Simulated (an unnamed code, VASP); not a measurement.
# Timings for LiPdCl3: r²SCAN

The system is a crystal of composition LiPdCl3. A relaxation of cell and atoms at the r²SCAN+rVV10 level (10 atoms, 6×6×2 k mesh) finished in 3.8 min in the unnamed code, on 4 threads of an Arm Neoverse N1.

Starting cell: 10 atoms, space group Cmcm, edges of 6.181, 6.181 and 10.575 Å, angles of 90°, 90° and 146°, 22.58 Å³ per atom. Relaxation of cell and atoms, computed with the unnamed code. Settings: plane waves to 500 eV with PAW; a 6×6×2 k mesh; no spin polarisation. r²SCAN+rVV10 took 3.8 min on 4 threads of an Arm Neoverse N1. Result: relaxed volume 22.65 Å³/atom, no gap.

The cell is the same as at the start above. Single point with forces, stress and fields on a grid, run with VASP 6.6.1. Settings: plane waves to 750 eV with PAW (Cl, Li_sv, Pd); a 6×6×2 k mesh; no spin polarisation; PBEsol. Result: no gap, pressure 0.0 GPa, largest force 0.008 eV/Å.

The r²SCAN+rVV10 run was launched with `dft run input.yaml --threads 4 --pin off --max-ram 4608MiB --backend cpu --events-out ev --progress --plain --runs-dir out`.

Times are wall-clock times, each measured once on a shared host, where other jobs can slow it. The unnamed code was a development build of December 2026, and later builds may differ in speed. The results hold for the settings shown, and need not be converged.
